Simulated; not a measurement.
# What LDA and CCSD(T) cost for C2H3Cl2FSi

C2H3Cl2FSi (SMILES C=C[Si](F)(Cl)Cl) has 9 atoms, and is taken here as neutral and with spin multiplicity 1. A run at the CCSD(T)/def2-TZVPP level (261 basis functions) took 57 s, on 4 threads of an Intel Xeon 6975P-C (Granite Rapids).

Neighbour distances include: Si–Cl 2.03 Å, Si–F 1.58 Å, Si–C 1.83 Å, C–C 1.33 Å. Single points, computed with an electronic-structure code. Each one ran with 4 threads of an Intel Xeon 6975P-C (Granite Rapids).

| Method | Basis | Energy (hartree) | Correlation energy (hartree) | HOMO–LUMO gap (eV) | Dipole (D) | Wall time | Notes |
| --- | --- | --- | --- | --- | --- | --- | --- |
| LDA | def2-TZVPP (261 functions) | −1382.54083 | – | 5.26 | – | 1.2 s |  |
| BLYP-D4 | def2-TZVPP (261 functions) | −1387.99753 | – | 5.29 | – | 1.7 s |  |
| B97M-V | def2-TZVPP (261 functions) | −1387.68891 | – | 5.84 | – | 5.5 s |  |
| r²SCAN-D4 | def2-TZVPP (261 functions) | −1387.86124 | – | 5.77 | 2.19 | 3.7 s | also forces |
| HSE06-D4 | def2-TZVPP (261 functions) | −1387.39232 | – | 6.71 | – | 2.7 s |  |
| LC-ωPBE | def2-TZVPP (261 functions) | −1387.57486 | – | 12.60 | – | 1.9 s |  |
| PBE0-D4 | def2-TZVPP (261 functions) | −1387.42313 | – | 7.49 | – | 2.9 s |  |
| PBE-QIDH | def2-TZVPP (261 functions) | −1387.14332 | – | – | – | 3.9 s | 18 frozen orbitals |
| MP2 | def2-QZVPP (471 functions) | −1386.33048 | −1.14968 | – | – | 14 s | 18 frozen orbitals |
| RPA@PBE | def2-TZVPP (261 functions) | −1386.76160 | −1.69424 | – | – | 4.1 s | 18 frozen orbitals |
| CCSD(T) | def2-TZVPP (261 functions) | −1386.28936 | −1.15141 | – | – | 57 s | 18 frozen orbitals |

On like hardware and at like settings, PBE-QIDH/def2-TZVPP took about 3.3 times as long as LDA/def2-TZVPP, RPA@PBE/def2-TZVPP about 3.4 times and CCSD(T)/def2-TZVPP about 48 times. No ratio to LDA/def2-TZVPP is drawn for r²SCAN-D4/def2-TZVPP or MP2/def2-QZVPP, since the runs differ in settings.

The CCSD(T)/def2-TZVPP run was launched with `dft run in.yaml --threads 4 --pin off --events-out ev --progress --plain --max-ram 10444MiB`.

Each time is the wall time of a single run on a shared host, where other jobs can slow it. The times of the program are those of a development build of December 2026. Unless noted, its times include a search for a lower state from other starts. The results hold for the settings shown, and need not be converged.
